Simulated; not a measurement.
# C2H7FSn at 11 levels of theory: results, times and hardware

C2H7FSn (SMILES [CH3][SnH]([CH3])[F]) has 11 atoms, and is taken here as neutral and with spin multiplicity 1. A run at the CCSD(T)/def2-TZVPP level (241 basis functions) took 3.6 min, on 4 threads of an Arm Neoverse V2. Every run below took under five minutes.

Neighbour distances: Sn–F 1.94 Å, Sn–C 2.13 Å, Sn–H 1.71 Å, C–H 1.09 Å. Single points, computed with an electronic-structure code. Settings: core potential. Each run used 4 threads of an Arm Neoverse V2.

| Method | Basis | Energy (hartree) | Correlation energy (hartree) | HOMO–LUMO gap (eV) | Dipole (D) | Wall time | Notes |
| --- | --- | --- | --- | --- | --- | --- | --- |
| BLYP-D4 | def2-TZVPP (241 functions) | −394.57567 | – | 6.20 | – | 2.4 s |  |
| revPBE-D4 | def2-TZVPP (241 functions) | −394.68131 | – | 6.34 | – | 2.0 s |  |
| B97M-V | def2-TZVPP (241 functions) | −394.64597 | – | 6.81 | – | 9.5 s |  |
| r²SCAN-D4 | def2-TZVPP (241 functions) | −394.66637 | – | 6.96 | 3.13 | 4.9 s | also forces |
| CAM-B3LYP-D4 | def2-TZVPP (241 functions) | −394.59635 | – | 10.50 | – | 3.1 s |  |
| HSE06-D4 | def2-TZVPP (241 functions) | −394.47783 | – | 7.60 | – | 3.2 s |  |
| PBE0-D4 | def2-TZVPP (241 functions) | −394.48951 | – | 8.36 | – | 2.9 s |  |
| PBE-QIDH | def2-TZVPP (241 functions) | −394.26867 | – | – | – | 6.0 s | 7 frozen orbitals |
| MP2 | def2-QZVPP (463 functions) | −393.92445 | −1.20638 | – | – | 21 s | 7 frozen orbitals |
| RPA@PBE | def2-TZVPP (241 functions) | −394.12705 | −1.47542 | – | – | 6.5 s | 7 frozen orbitals |
| CCSD(T) | def2-TZVPP (241 functions) | −393.70985 | −1.00317 | – | – | 3.6 min | 7 frozen orbitals |

On like hardware and at like settings, PBE-QIDH/def2-TZVPP took about 2.5 times as long as BLYP-D4/def2-TZVPP, RPA@PBE/def2-TZVPP about 2.7 times and CCSD(T)/def2-TZVPP about 89 times. No ratio to BLYP-D4/def2-TZVPP is drawn for r²SCAN-D4/def2-TZVPP or MP2/def2-QZVPP, since the runs differ in settings.

The CCSD(T)/def2-TZVPP run was launched with `dft run in.yaml --threads 4 --pin off --events-out ev --progress --plain --max-ram 10444MiB`.

Each time is the wall time of a single run on a host shared with other jobs, which makes it rough. The program was a development build of December 2026, and later builds may differ in speed. Unless noted, its times include a search for a lower state from other starts. Results belong to these settings; their convergence is not shown here.
